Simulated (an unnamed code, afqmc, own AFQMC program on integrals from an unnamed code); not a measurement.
# BSiH3 at 13 levels of theory: results, times and hardware

BSiH3 has 5 atoms, and is taken here as neutral and with spin multiplicity 3, which need not be its ground state. A run at the CCSDT(Q)/cc-pVTZ level (106 basis functions) finished in 13 s in the unnamed code, on one NVIDIA H100 GPU and 2 threads of an AMD EPYC 7R13 (Zen 3).

Neighbour distances: B–Si 1.88 Å, Si–H 1.48 to 1.49 Å, B–H 1.19 Å. Single points, computed with the unnamed code. Settings: unrestricted.

| Method | Basis | Energy (hartree) | Correlation energy (hartree) | Wall time | Hardware | Notes |
| --- | --- | --- | --- | --- | --- | --- |
| LDA | cc-pVTZ (106 functions) | −314.53321 | – | 1.8 s | 1 × NVIDIA H100 + 2 threads, AMD EPYC 7R13 (Zen 3) |  |
| PBE | cc-pVTZ (106 functions) | −315.82003 | – | 1.5 s | 1 × NVIDIA H100 + 2 threads, AMD EPYC 7R13 (Zen 3) |  |
| r²SCAN | cc-pVTZ (106 functions) | −315.97705 | – | 2.0 s | 1 × NVIDIA H100 + 2 threads, AMD EPYC 7R13 (Zen 3) |  |
| HF | cc-pVTZ (106 functions) | −315.26504 | – | 0.82 s | 1 thread, AMD EPYC 7R13 (Zen 3) |  |
| B3LYP | cc-pVTZ (106 functions) | −316.04747 | – | 1.6 s | 1 × NVIDIA H100 + 2 threads, AMD EPYC 7R13 (Zen 3) |  |
| PBE0 | cc-pVTZ (106 functions) | −315.85804 | – | 2.0 s | 1 × NVIDIA H100 + 2 threads, AMD EPYC 7R13 (Zen 3) |  |
| ωB97M-V | cc-pVTZ (106 functions) | −315.96954 | – | 2.7 s | 1 × NVIDIA H100 + 2 threads, AMD EPYC 7R13 (Zen 3) |  |
| B2PLYP | cc-pVTZ (106 functions) | −315.86445 | – | 1.8 s | 1 × NVIDIA H100 + 2 threads, AMD EPYC 7R13 (Zen 3) | 6 frozen orbitals |
| MP2 | def2-SVP (47 functions) | −315.29241 | −0.15961 | 0.66 s | 1 thread, Arm Neoverse V1 | no frozen orbitals |
| RPA@PBE | cc-pVTZ (106 functions) | −315.64372 | −0.40069 | 2.1 s | 1 × NVIDIA H100 + 2 threads, AMD EPYC 7R13 (Zen 3) | 6 frozen orbitals |
| CCSD(T) | cc-pVTZ (106 functions) | −315.49399 | −0.22894 | 6.0 s | 1 × NVIDIA H100 + 2 threads, AMD EPYC 7R13 (Zen 3) | 6 frozen orbitals |
| CCSDT(Q) | cc-pVTZ (106 functions) | −315.49571 | −0.23066 | 13 s | 1 × NVIDIA H100 + 2 threads, AMD EPYC 7R13 (Zen 3) | 6 frozen orbitals |

No ratio to PBE/cc-pVTZ is drawn for the higher levels, because of different hardware or settings or searches for a lower state. CCSDT(Q)/cc-pVTZ lies 1.72 millihartree below CCSD(T)/cc-pVTZ.

Another geometry was used too. Neighbour distances: B–Si 1.82 Å, Si–H 1.48 Å, B–H 1.18 Å. Single point, computed with afqmc (an in-house AFQMC program). Settings: aug-cc-pVDZ (77 functions); unrestricted; 10 correlated electrons; integrals made beforehand. AFQMC/CISD (phaseless, with the CISD trial state; statistical error 0.16 millihartree) result: energy −315.44044 hartree.

The CCSDT(Q)/cc-pVTZ run was launched with `dft run in.yaml --threads 2 --pin off --events-out ev --progress --plain --max-ram 16896MiB --backend cuda --devices 0, --max-vram 18GiB`.

Each time is the wall time of a single run on a host shared with other jobs, which makes it rough. Other jobs may have used the GPU too. The unnamed code was a development build of December 2026, and later builds may differ in speed. Unless noted, its times include a search for a lower state from other starts. Results belong to these settings; their convergence is not shown here.
